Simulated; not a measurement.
# LiBSiH5S: results and run times by method

LiBSiH5S has 9 atoms, and is taken here with a charge of +1 and with spin multiplicity 1. A run at the CCSD(T)/def2-TZVPP level (204 basis functions) finished in 45 s, on 2 threads of an Arm Neoverse V2. Every run below took under a minute.

Neighbour distances include: B–Si 1.81 Å, Li–Si 2.63 Å, Li–B 2.35 Å, S–H 1.34 to 1.39 Å. No bond of normal length joins LiBSiH2 and H3S, which come within 2.46 Å. Single points, computed with an electronic-structure code. Settings: def2-TZVPP (204 functions). Each run used 2 threads of an Arm Neoverse V2.

| Method | Energy (hartree) | Correlation energy (hartree) | HOMO–LUMO gap (eV) | Wall time | Notes |
| --- | --- | --- | --- | --- | --- |
| PBE-D4 | −722.36641 | – | – | 2.4 s |  |
| r²SCAN-D4 | −722.66970 | – | – | 5.0 s |  |
| B3LYP-D4 | −722.80939 | – | – | 2.9 s |  |
| PBE0-D4 | −722.43253 | – | 4.69 | 3.1 s |  |
| ωB97M-V | −722.66492 | – | – | 11 s |  |
| CCSD(T) | −721.73688 | −0.55017 | – | 45 s | 11 frozen orbitals |

With matching settings and hardware, r²SCAN-D4 took about 2.1 times as long as PBE-D4, ωB97M-V about 4.4 times and CCSD(T) about 18 times.

The CCSD(T) run was launched with `dft run in.yaml --threads 2 --pin off --events-out ev --progress --plain --max-ram 4352MiB`.

Each time is the wall time of a single run on a shared host, where other jobs can slow it. The program was a development build of December 2026, and later builds may differ in speed. Unless noted, its times include a search for a lower state from other starts. The results hold for the settings shown, and need not be converged.
